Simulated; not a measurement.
C35H36 at 2 levels of theory: results, times and hardware

C35H36 has 71 atoms, and is taken here as neutral and with spin multiplicity 3, which need not be its ground state. A run at the PBE0-D4/def2-SVP level (670 basis functions) finished in 34 s, on one NVIDIA H100 GPU and 2 threads of an AMD EPYC 7R13 (Zen 3).

Neighbour distances: C–C 1.53 to 1.56 Å, C–H 1.11 Å. Single points, run with an electronic-structure code. Settings: def2-SVP (670 functions); unrestricted; no search from other starts; density fitting. Each one ran with one NVIDIA H100 GPU and 2 threads of an AMD EPYC 7R13 (Zen 3).

Method   Energy (hartree)  Wall time  Notes
PBE-D4   −1352.81011       34 s       started from an earlier run
PBE0-D4  −1353.00099       34 s

No cost ratio is given, since the runs differ in settings. A busy host probably lengthened the runs of PBE-D4 and PBE0-D4.

The PBE0-D4 run was launched with:
    dft run in.yaml --threads 2 --pin off --events-out ev --progress --plain --max-ram 32768MiB --backend cuda --devices 0, --max-vram 18GiB

Times are wall-clock times, each measured once on a shared host, where other jobs can slow it. Other jobs may have used the GPU too. The times of the program are those of a development build of December 2026. The results hold for the settings shown, and need not be converged.
